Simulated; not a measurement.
# What PBE and CCSD(T) cost for AlHClF3

AlHClF3 (SMILES Cl.[F][Al]([F])[F]) has 6 atoms, and is taken here as neutral and with spin multiplicity 1. A run at the CCSD(T)/def2-TZVPPD level (236 basis functions) finished in 2.0 min, on 4 threads of an Arm Neoverse V2. Every run below took under five minutes.

Neighbour distances: Al–F 1.64 to 1.65 Å, Cl–H 1.29 Å. No bond of normal length joins HCl and AlF3, which come within 4.86 Å. Single points, run with an electronic-structure code. Settings: def2-TZVPPD (236 functions). Hardware for each run: 4 threads of an Arm Neoverse V2.

| Method | Energy (hartree) | Correlation energy (hartree) | HOMO–LUMO gap (eV) | Wall time | Notes |
| --- | --- | --- | --- | --- | --- |
| PBE-D4 | −1002.54516 | – | – | 1.7 s |  |
| r²SCAN-D4 | −1002.97617 | – | – | 3.3 s |  |
| B3LYP-D4 | −1003.20007 | – | – | 2.5 s |  |
| PBE0-D4 | −1002.60060 | – | 7.70 | 2.5 s |  |
| ωB97M-V | −1003.04694 | – | – | 7.0 s |  |
| CCSD(T) | −1001.80201 | −1.08673 | – | 2.0 min | 13 frozen orbitals |

At the same numerical settings on the same kind of machine, r²SCAN-D4 took about 1.9 times as long as PBE-D4, ωB97M-V about 4.1 times and CCSD(T) about 71 times.

The CCSD(T) run was launched with `dft run in.yaml --threads 4 --pin off --events-out ev --progress --plain --max-ram 9574MiB`.

Each time is the wall time of a single run on a host shared with other jobs, which makes it rough. The times of the program are those of a development build of December 2026. Unless noted, its times include a search for a lower state from other starts. The results hold for the settings shown, and need not be converged.
